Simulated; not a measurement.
# C4H12N2S2W at 3 levels of theory: results, times and hardware

C4H12N2S2W has 21 atoms, and is taken here with a charge of −1 and with spin multiplicity 2. A run at the PBE0-D4/def2-TZVP level (372 basis functions) took 4.3 s, on one NVIDIA H100 GPU and 2 threads of an AMD EPYC 7R13 (Zen 3). Every run below took under a minute.

Neighbour distances include: W–S 2.17 Å, W–N 1.96 Å, W–C 2.97 Å, C–N 1.46 Å. Single points, run with an electronic-structure code. Settings: def2-TZVP (372 functions); unrestricted; no search from other starts; core potential. Each one ran with one NVIDIA H100 GPU and 2 threads of an AMD EPYC 7R13 (Zen 3).

| Method | Energy (hartree) | Wall time | Notes |
| --- | --- | --- | --- |
| PBE-D4 | −1132.32844 | 6.5 s | started from an earlier run |
| BHLYP-D4 | −1132.65088 | 11 s | started from an earlier run |
| PBE0-D4 | −1132.35705 | 4.3 s |  |

No ratio to PBE-D4 is drawn for BHLYP-D4 or PBE0-D4, because of different settings or a start from an earlier run. The highest filled level lies above zero in at least one run, where the extra charge is then held only by the finite basis.

The PBE0-D4 run was launched with `dft run in.yaml --threads 2 --pin off --events-out ev --progress --plain --max-ram 20480MiB --backend cuda --devices 0, --max-vram 18GiB`.

Times are wall-clock times, each measured once on a host shared with other jobs, which makes it rough. Other jobs may have used the GPU too. The program was a development build of December 2026, and later builds may differ in speed. The results hold for the settings shown, and need not be converged.
